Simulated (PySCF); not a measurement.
# What WP04 and PBE0 cost for C4H14GeSi

C4H14GeSi (SMILES CC[CH2][GeH]([CH3])[SiH3]) has 20 atoms, and is taken here as neutral and with spin multiplicity 1. A run at the PBE0/def2-SVP level (176 basis functions) took 11 s in PySCF, on 1 thread of an AMD EPYC 7B13 (Zen 3). Every run below took under a minute.

Neighbour distances include: Ge–Si 2.35 Å, Ge–C 1.98 to 2.00 Å, C–C 1.52 Å, Ge–H 1.53 Å. NMR calculation, run with PySCF 2.14.0 (with in-house routines). Settings: pcSseg-1 (203 functions); density fitting; continuum solvent, tetrahydrofuran. WP04 took 35 s on 1 thread of an AMD EPYC 7B13 (Zen 3). Result: mean C shielding 157.5 ppm, mean H shielding 30.49 ppm, HOMO–LUMO gap 7.73 eV.

The geometry is the same as above. Single point, computed with PySCF 2.14.0 (with in-house routines). Settings: def2-SVP (176 functions); density fitting; continuum solvent, tetrahydrofuran. PBE0 took 11 s on 1 thread of an AMD EPYC 7B13 (Zen 3). Result: energy −2526.30008 hartree, HOMO–LUMO gap 8.36 eV, dipole 0.97 D.

Each time is the wall time of a single run on a host shared with other jobs, which makes it rough. The results hold for the settings shown, and need not be converged.
